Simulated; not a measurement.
How long does CCSD(T) take for C3H6ClFSi?

C3H6ClFSi (SMILES C=C(Cl)C[SiH2]F) has 12 atoms, and is taken here as neutral and with spin multiplicity 1. A run at the CCSD(T)/def2-SVP level (122 basis functions) took 25 s, on 2 threads of an Intel Xeon at 2.7 GHz. Every run below took under a minute.

Neighbour distances include: C–Cl 1.77 Å, Si–F 1.64 Å, Si–C 1.90 Å, C–C 1.34 to 1.49 Å. Single points, computed with an electronic-structure code. Hardware for each run: 2 threads of an Intel Xeon at 2.7 GHz.

Method   Basis                       Energy (hartree)  Correlation energy (hartree)  Wall time  Notes
MP2      def2-TZVPP (292 functions)  −966.18375        −1.05852                      20 s       14 frozen orbitals
CCSD(T)  def2-SVP (122 functions)    −965.51150        −0.90929                      25 s       14 frozen orbitals

No cost ratio is given, since the runs differ in settings.

Another geometry was used too. Neighbour distances include: C–Cl 1.74 Å, Si–F 1.61 Å, Si–C 1.91 Å, C–C 1.32 to 1.49 Å. Single point, computed with an electronic-structure code. Settings: def2-SVP (122 functions); no search from other starts. r²SCAN-D4 took 2.9 s on 2 threads of an Intel Xeon at 2.7 GHz. Result: energy −966.92982 hartree.

The CCSD(T)/def2-SVP run was launched with:
    dft run input.yaml --threads 2 --pin off --max-ram 4350MiB --events-out events.jsonl --progress --plain --runs-dir runs

Times are wall-clock times, each measured once on a shared host, where other jobs can slow it. The times of the program are those of a development build of December 2026. Unless noted, its times include a search for a lower state from other starts. The results hold for the settings shown, and need not be converged.
